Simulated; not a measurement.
# MgB48N48: results and run times by method

The system is a supercell of composition MgB48N48 with a charge of +2 per cell. A run at the HSE06 level (97 atoms, 1×1×1 shifted k mesh) took 10 s, on one NVIDIA GB200 GPU and 8 threads of an Arm Neoverse V2. Every run below took under a minute.

Cell: 97 atoms, edges of 7.623, 8.802 and 8.407 Å, angles of 90°, 5.82 Å³ per atom. Single point with forces, populations and analysis of states, run with an electronic-structure code. Settings: plane waves to 420 eV with PAW; a 1×1×1 shifted k mesh; no spin polarisation; symmetry off. HSE06 took 10 s on one NVIDIA GB200 GPU and 8 threads of an Arm Neoverse V2. Result: gap 7.74 eV, largest force 0.185 eV/Å.

Starting cell: 97 atoms, edges of 7.623, 8.802 and 8.407 Å, angles of 90°, 5.82 Å³ per atom. Its atoms' positions may differ from those above. Relaxation of the atoms, run with an electronic-structure code. Further output: populations. Settings: plane waves to 420 eV with PAW; a 1×1×1 shifted k mesh; no spin polarisation; symmetry off. PBEsol took 5.7 s on one NVIDIA GB200 GPU and 8 threads of an Arm Neoverse V2. Result: gap 6.11 eV.

The HSE06 run was launched with `dft run in.yaml --threads 8 --pin off --max-ram 118750MiB --runs-dir r --events-out ev --progress --plain --backend cuda --devices 0, --max-vram 170GiB`.

Each time is the wall time of a single run on a shared host, where other jobs can slow it. Other jobs may have used the GPU too. The program was a development build of December 2026, and later builds may differ in speed. Gaps lie between the cell's highest filled and lowest empty level on the k mesh. The 1×1×1 mesh is coarse, and a denser one would cost more. The results hold for the settings shown, and need not be converged.
